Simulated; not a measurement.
# Timings for BGeSiH2: HF and r²SCAN

BGeSiH2 (SMILES B=[Si]=[GeH]) has 5 atoms, and is taken here as neutral and with spin multiplicity 2. A run at the r²SCAN-D4/def2-SVP level (74 basis functions) took 3.3 s, on 1 thread of an Intel Xeon Platinum 8488C (Sapphire Rapids).

Neighbour distances: Ge–Si 2.30 Å, B–Si 1.81 Å, Ge–H 1.65 Å, B–H 1.16 Å. Single points, computed with an electronic-structure code. Settings: unrestricted. Hardware for each run: 1 thread of an Intel Xeon Platinum 8488C (Sapphire Rapids).
- r²SCAN-D4 (def2-SVP, 74 functions; no search from other starts): 3.3 s; energy −2391.98437 hartree
- HF (STO-3G, 34 functions): 3.3 s; energy −2362.65416 hartree

No cost ratio is given, since the runs differ in settings. ⟨S²⟩ of the unrestricted determinant reaches 1.35, against 0.75 for a pure spin state.

The r²SCAN-D4/def2-SVP run was launched with `dft run input.yaml --threads 1 --pin off --max-ram 2610MiB --events-out events.jsonl --progress --plain --runs-dir runs`.

Times are wall-clock times, each measured once on a shared host, where other jobs can slow it. The times of the program are those of a development build of December 2026. Unless noted, its times include a search for a lower state from other starts. Results belong to these settings; their convergence is not shown here.
